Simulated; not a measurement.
# SnSiH2Br: results and run times by method

SnSiH2Br has 5 atoms, and is taken here as neutral and with spin multiplicity 2. A run at the r²SCAN-D4/def2-SVP level (86 basis functions) finished in 18 s, on 1 thread of an Intel Xeon at 2.5 GHz (Skylake/Cascade Lake).

Neighbour distances: Sn–Br 2.62 Å, Sn–Si 2.58 Å. No bond of normal length joins SnSiBr, H and H, which come within 0.79 Å. Single points, computed with an electronic-structure code. Settings: unrestricted. Each one ran with 1 thread of an Intel Xeon at 2.5 GHz (Skylake/Cascade Lake).
- r²SCAN-D4 (def2-SVP, 86 functions; no search from other starts; core potential): 18 s; energy −3078.73165 hartree
- HF (STO-3G, 56 functions): 58 s; energy −8794.62204 hartree

No cost ratio is given, since the runs differ in settings. ⟨S²⟩ of the unrestricted determinant reaches 1.06, against 0.75 for a pure spin state. A busy host probably lengthened the run of HF/STO-3G.

The r²SCAN-D4/def2-SVP run was launched with `dft run input.yaml --threads 1 --pin off --max-ram 2610MiB --events-out events.jsonl --progress --plain --runs-dir runs`.

Times are wall-clock times, each measured once on a shared host, where other jobs can slow it. The times of the program are those of a development build of December 2026. Unless noted, its times include a search for a lower state from other starts. Results belong to these settings; their convergence is not shown here.
